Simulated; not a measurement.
# What r²SCAN and CCSD(T) cost for C5H9Br

C5H9Br (SMILES CC(C)=C(C)Br) has 15 atoms, and is taken here as neutral and with spin multiplicity 1. A run at the CCSD(T)/def2-SVP level (147 basis functions) took 40 s, on 4 threads of an Arm Neoverse V1. Every run below took under a minute.

Neighbour distances: C–Br 1.91 Å, C–C 1.34 to 1.50 Å, C–H 1.10 Å. Single points, run with an electronic-structure code. Each run used 4 threads of an Arm Neoverse V1.
- MP2 (def2-TZVPP, 329 functions; 14 frozen orbitals): 9.9 s; energy −2768.18479 hartree, correlation energy −1.13516 hartree
- CCSD(T) (def2-SVP, 147 functions; 14 frozen orbitals): 40 s; energy −2767.54916 hartree, correlation energy −1.02675 hartree

No cost ratio is given, since the runs differ in settings.

Another geometry was used too. Neighbour distances: C–Br 1.93 Å, C–C 1.33 to 1.50 Å, C–H 1.09 Å. Single point, run with an electronic-structure code. Settings: def2-SVP (147 functions); no search from other starts. r²SCAN-D4 took 2.4 s on 4 threads of an Arm Neoverse V1. Result: energy −2769.50835 hartree.

The CCSD(T)/def2-SVP run was launched with `dft run input.yaml --threads 4 --pin off --max-ram 7830MiB --events-out events.jsonl --progress --plain --runs-dir runs`.

Times are wall-clock times, each measured once on a shared host, where other jobs can slow it. The program was a development build of December 2026, and later builds may differ in speed. Unless noted, its times include a search for a lower state from other starts. The results hold for the settings shown, and need not be converged.
